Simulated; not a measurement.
# How long does CCSD(T) take for AlBH3S?

AlBH3S has 6 atoms, and is taken here as neutral and with spin multiplicity 2. A run at the CCSD(T)/def2-TZVPP level (157 basis functions) needed 43 s, on 2 threads of an Arm Neoverse V2.

Neighbour distances include: Al–S 2.19 Å, Al–B 2.04 Å, S–H 1.34 Å, Al–H 1.58 Å. Single points, run with an electronic-structure code. Settings: def2-TZVPP (157 functions); unrestricted. Each one ran with 2 threads of an Arm Neoverse V2.

| Method | Energy (hartree) | Correlation energy (hartree) | Wall time | Notes |
| --- | --- | --- | --- | --- |
| PBE-D4 | −666.88142 | – | 4.3 s |  |
| r²SCAN-D4 | −667.16488 | – | 15 s |  |
| B3LYP-D4 | −667.29221 | – | 5.5 s |  |
| PBE0-D4 | −666.94706 | – | 6.0 s |  |
| ωB97M-V | −667.17541 | – | 27 s |  |
| CCSD(T) | −666.25334 | −0.38486 | 43 s | 11 frozen orbitals |

No ratio to PBE-D4 is drawn for the higher levels, because of different settings or searches for a lower state.

The CCSD(T) run was launched with `dft run in.yaml --threads 2 --pin off --events-out ev --progress --plain --max-ram 4352MiB`.

Times are wall-clock times, each measured once on a host shared with other jobs, which makes it rough. The program was a development build of December 2026, and later builds may differ in speed. Unless noted, its times include a search for a lower state from other starts. The results hold for the settings shown, and need not be converged.
